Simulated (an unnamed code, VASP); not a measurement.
# The cost of calculations on Zn3PBr3

The system is a crystal of composition Zn3PBr3. A relaxation of cell and atoms at the r²SCAN+rVV10 level (7 atoms, 4×4×4 k mesh) needed 45 s in the unnamed code, on 4 threads of an Arm Neoverse V1.

Starting cell: 7 atoms, space group R3m, edges of 5.576 Å, angles of 90.7°, 24.76 Å³ per atom. Relaxation of cell and atoms, run with the unnamed code. Settings: plane waves to 500 eV with PAW; a 4×4×4 k mesh; no spin polarisation. r²SCAN+rVV10 took 45 s on 4 threads of an Arm Neoverse V1. Result: relaxed volume 24.96 Å³/atom, gap 1.87 eV.

The cell is the same as at the start above. Single point with forces, stress and fields on a grid, computed with VASP 6.6.1. Settings: plane waves to 500 eV with PAW (Br, P, Zn); a 4×4×4 k mesh; no spin polarisation; PBEsol. Result: gap 1.44 eV, pressure 0.1 GPa, largest force 0.020 eV/Å.

The r²SCAN+rVV10 run was launched with `dft run input.yaml --threads 4 --pin off --max-ram 4608MiB --backend cpu --events-out ev --progress --plain --runs-dir out`.

Times are wall-clock times, each measured once on a shared host, where other jobs can slow it. The unnamed code was a development build of December 2026, and later builds may differ in speed. Gaps are read on the k mesh, which can miss the band edges. Results belong to these settings; their convergence is not shown here.
